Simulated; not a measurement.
# Timings for Li2GeH2S: PBE0 and CCSD(T)

Li2GeH2S has 6 atoms, and is taken here as neutral and with spin multiplicity 1. A run at the CCSD(T)/def2-TZVPP level (156 basis functions) took 50 s, on 1 thread of an Arm Neoverse V2. Every run below took under a minute.

Neighbour distances include: Ge–S 2.19 Å, Li–Ge 2.81 Å, Li–S 2.35 to 2.42 Å, Li–Li 2.44 Å. Single points, computed with an electronic-structure code. Each run used 1 thread of an Arm Neoverse V2.

| Method | Basis | Energy (hartree) | Correlation energy (hartree) | HOMO–LUMO gap (eV) | Dipole (D) | Wall time | Notes |
| --- | --- | --- | --- | --- | --- | --- | --- |
| PBE0 | def2-TZVPD (152 functions) | −2491.09028 | – | 3.82 | 1.25 | 6.6 s | also forces |
| CCSD(T) | def2-TZVPP (156 functions) | −2489.62288 | −0.56967 | – | – | 50 s | 14 frozen orbitals |

No ratio is drawn from the two times, since the runs differ in settings.

The CCSD(T)/def2-TZVPP run was launched with `dft run input.yaml --threads 1 --pin off --max-ram 2610MiB --events-out events.jsonl --progress --plain --runs-dir runs`.

Each time is the wall time of a single run on a shared host, where other jobs can slow it. The times of the program are those of a development build of December 2026. Unless noted, its times include a search for a lower state from other starts. Results belong to these settings; their convergence is not shown here.
